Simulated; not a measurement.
# The cost of calculations on C26H20N2

C26H20N2 has 48 atoms, and is taken here with a charge of −1 and with spin multiplicity 2. A run at the PBE0-D4/def2-TZVP level (988 basis functions) needed 15 s, on one NVIDIA H100 GPU and 2 threads of an AMD EPYC 7R13 (Zen 3). Every run below took under a minute.

Neighbour distances: C–N 1.33 to 1.35 Å, C–C 1.37 to 1.51 Å, C–H 1.10 to 1.11 Å. Single points, run with an electronic-structure code. Settings: def2-TZVP (988 functions); unrestricted; no search from other starts; density fitting. Each run used one NVIDIA H100 GPU and 2 threads of an AMD EPYC 7R13 (Zen 3).

| Method | Energy (hartree) | Wall time | Notes |
| --- | --- | --- | --- |
| PBE-D4 | −1111.41661 | 12 s | started from an earlier run |
| BHLYP-D4 | −1112.12545 | 27 s | started from an earlier run |
| PBE0-D4 | −1111.48692 | 15 s |  |

No ratio to PBE-D4 is drawn for BHLYP-D4 or PBE0-D4, because of different settings or a start from an earlier run. The highest filled level lies above zero in at least one run, where the extra charge is then held only by the finite basis.

The PBE0-D4 run was launched with `dft run in.yaml --threads 2 --pin off --events-out ev --progress --plain --max-ram 20480MiB --backend cuda --devices 0, --max-vram 18GiB`.

Each time is the wall time of a single run on a shared host, where other jobs can slow it. Other jobs may have used the GPU too. The times of the program are those of a development build of December 2026. Results belong to these settings; their convergence is not shown here.
